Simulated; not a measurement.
# C2HAlSe at 3 levels of theory: results, times and hardware

C2HAlSe (SMILES [AlH+][C]#C[Se]) has 5 atoms, and is taken here with a charge of +1 and with spin multiplicity 2. A run at the CCSD(T)/def2-SVP level (83 basis functions) finished in 78 s, on 1 thread of an AMD EPYC (Zen 3). Every run below took under five minutes.

Neighbour distances: C–Se 1.74 Å, Al–C 1.82 Å, C–C 1.27 Å, Al–H 1.56 Å. Single points, run with an electronic-structure code. Settings: unrestricted. Each run used 1 thread of an AMD EPYC (Zen 3).

| Method | Basis | Energy (hartree) | Correlation energy (hartree) | Wall time | Notes |
| --- | --- | --- | --- | --- | --- |
| MP2 | def2-TZVPP (166 functions) | −2718.34710 | −0.56574 | 1.9 min | 16 frozen orbitals |
| CCSD(T) | def2-SVP (83 functions) | −2717.84738 | −0.53312 | 78 s | 16 frozen orbitals |

No cost ratio is given, since the runs differ in settings. ⟨S²⟩ of the unrestricted determinant reaches 1.01, against 0.75 for a pure spin state.

Another geometry was used too. Neighbour distances: C–Se 1.73 Å, Al–C 1.88 Å, C–C 1.26 Å, Al–H 1.54 Å. Single point, computed with an electronic-structure code. Settings: def2-SVP (83 functions); unrestricted; no search from other starts. r²SCAN-D4 took 19 s on 1 thread of an AMD EPYC (Zen 3). Result: energy −2719.91117 hartree.

The CCSD(T)/def2-SVP run was launched with `dft run input.yaml --threads 1 --pin off --max-ram 2610MiB --events-out events.jsonl --progress --plain --runs-dir runs`.

Each time is the wall time of a single run on a shared host, where other jobs can slow it. The times of the program are those of a development build of December 2026. Unless noted, its times include a search for a lower state from other starts. Results belong to these settings; their convergence is not shown here.
